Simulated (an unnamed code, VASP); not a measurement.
# Pb12Se10S2: results and run times by method

The system is an interface cell of composition Pb12Se10S2. A run at the HSE06 level (24 atoms, 4×4×1 k mesh) needed 69 s in the unnamed code, on one NVIDIA H100 GPU and 4 threads of an AMD EPYC 7R13 (Zen 3).

Cell: 24 atoms, edges of 4.172, 4.172 and 36.571 Å, angles of 90°. Single points with forces, populations and analysis of states, run with the unnamed code. Settings: a 4×4×1 k mesh; no spin polarisation. Each run used one NVIDIA H100 GPU and 4 threads of an AMD EPYC 7R13 (Zen 3).
- r²SCAN (plane waves to 500 eV with PAW): 18 s; gap 0.28 eV, largest force 0.066 eV/Å
- HSE06 (plane waves to 420 eV with PAW): 69 s; gap 0.39 eV, largest force 0.062 eV/Å

No cost ratio is given, since the runs differ in settings.

The cell is the same as above. Single point with forces and stress, computed with VASP 6.6.1. Settings: plane waves to 400 eV with PAW (Pb_d, S, Se); a 6×6×1 k mesh; no spin polarisation. PBEsol result: gap 0.14 eV, largest force 0.019 eV/Å.

The HSE06 run was launched with `dft run in.yaml --threads 4 --pin off --max-ram 61750MiB --runs-dir r --events-out ev --progress --plain --backend cuda --devices 0, --max-vram 37GiB`.

Each time is the wall time of a single run on a shared host, where other jobs can slow it. Other jobs may have used the GPU too. The unnamed code was a development build of December 2026, and later builds may differ in speed. Gaps lie between the cell's highest filled and lowest empty level on the k mesh. The results hold for the settings shown, and need not be converged.
